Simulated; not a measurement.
# B31P32: results and run times by method

The system is a supercell of composition B31P32. A run at the HSE06 level (63 atoms, 1×1×1 shifted k mesh) took 4.1 min, on 7 threads of an Arm Neoverse V2. Every run below took under five minutes.

Cell: 63 atoms, edges of 9.040 Å, angles of 90°, 11.73 Å³ per atom. Single point with forces, populations and analysis of states, run with an electronic-structure code. Settings: plane waves to 420 eV with PAW; a 1×1×1 shifted k mesh; spin-polarised; symmetry off. HSE06 took 4.1 min on 7 threads of an Arm Neoverse V2. Result: largest force 0.308 eV/Å.

At one k point in this cell, the results of HSE06 may be off.

Starting cell: 63 atoms, edges of 9.040 Å, angles of 90°, 11.73 Å³ per atom. Its atoms' positions may differ from those above. Relaxation of the atoms, run with an electronic-structure code. Further output: populations. Settings: plane waves to 420 eV with PAW; a 1×1×1 shifted k mesh; spin-polarised; symmetry off. PBEsol took 60 s on 7 threads of an Arm Neoverse V2. Result: gap 0.19 eV, net moment 1.00 μB.

The HSE06 run was launched with `dft run in.yaml --threads 7 --pin off --max-ram 13300MiB --runs-dir r --events-out ev --progress --plain`.

Times are wall-clock times, each measured once on a host shared with other jobs, which makes it rough. The program was a development build of December 2026, and later builds may differ in speed. With spin, its times can include a search for a lower state. Gaps lie between the cell's highest filled and lowest empty level on the k mesh. Some runs may not have reached the lowest state. The results hold for the settings shown, and need not be converged.
